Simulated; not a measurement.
# How long does CCSD(T) take for C8H10S?

C8H10S (SMILES CSCc1ccccc1) has 19 atoms, and is taken here as neutral and with spin multiplicity 1. A run at the CCSD(T)/def2-TZVPP level (430 basis functions) took 22 s, on one NVIDIA H100 GPU and 2 threads of an AMD EPYC 7R13 (Zen 3). Every run below took under a minute.

Neighbour distances: C–S 1.79 to 1.81 Å, C–C 1.38 to 1.50 Å, C–H 1.08 to 1.09 Å. Single points, run with an electronic-structure code. Each run used one NVIDIA H100 GPU and 2 threads of an AMD EPYC 7R13 (Zen 3).

| Method | Basis | Energy (hartree) | Correlation energy (hartree) | HOMO–LUMO gap (eV) | Dipole (D) | Wall time | Notes |
| --- | --- | --- | --- | --- | --- | --- | --- |
| LDA | def2-TZVPP (430 functions) | −704.93068 | – | 3.61 | – | 3.0 s |  |
| BLYP-D4 | def2-TZVPP (430 functions) | −709.07989 | – | 3.76 | – | 2.6 s |  |
| B97M-V | def2-TZVPP (430 functions) | −709.11045 | – | 4.32 | – | 3.2 s |  |
| r²SCAN-D4 | def2-TZVPP (430 functions) | −708.98313 | – | 4.14 | 1.41 | 3.3 s | also forces |
| CAM-B3LYP-D4 | def2-TZVPP (430 functions) | −709.03599 | – | 8.24 | – | 2.3 s |  |
| HSE06-D4 | def2-TZVPP (430 functions) | −708.66464 | – | 5.06 | – | 2.3 s |  |
| PBE0-D4 | def2-TZVPP (430 functions) | −708.69153 | – | 5.83 | – | 3.7 s |  |
| PBE-QIDH | def2-TZVPP (430 functions) | −708.53954 | – | – | – | 3.5 s | 13 frozen orbitals |
| MP2 | def2-QZVPP (826 functions) | −708.01574 | −1.56941 | – | – | 13 s | 13 frozen orbitals |
| RPA@PBE | def2-TZVPP (430 functions) | −708.71841 | −2.37898 | – | – | 6.0 s | 13 frozen orbitals |
| CCSD(T) | def2-TZVPP (430 functions) | −708.02464 | −1.60278 | – | – | 22 s | 13 frozen orbitals |

No ratio to LDA/def2-TZVPP is drawn for the higher levels, because of different settings or a GPU on a shared host.

The CCSD(T)/def2-TZVPP run was launched with `dft run in.yaml --threads 2 --pin off --events-out ev --progress --plain --max-ram 22528MiB --backend cuda --devices 0, --max-vram 18GiB`.

Each time is the wall time of a single run on a shared host, where other jobs can slow it. Other jobs may have used the GPU too. The program was a development build of December 2026, and later builds may differ in speed. Unless noted, its times include a search for a lower state from other starts. Results belong to these settings; their convergence is not shown here.
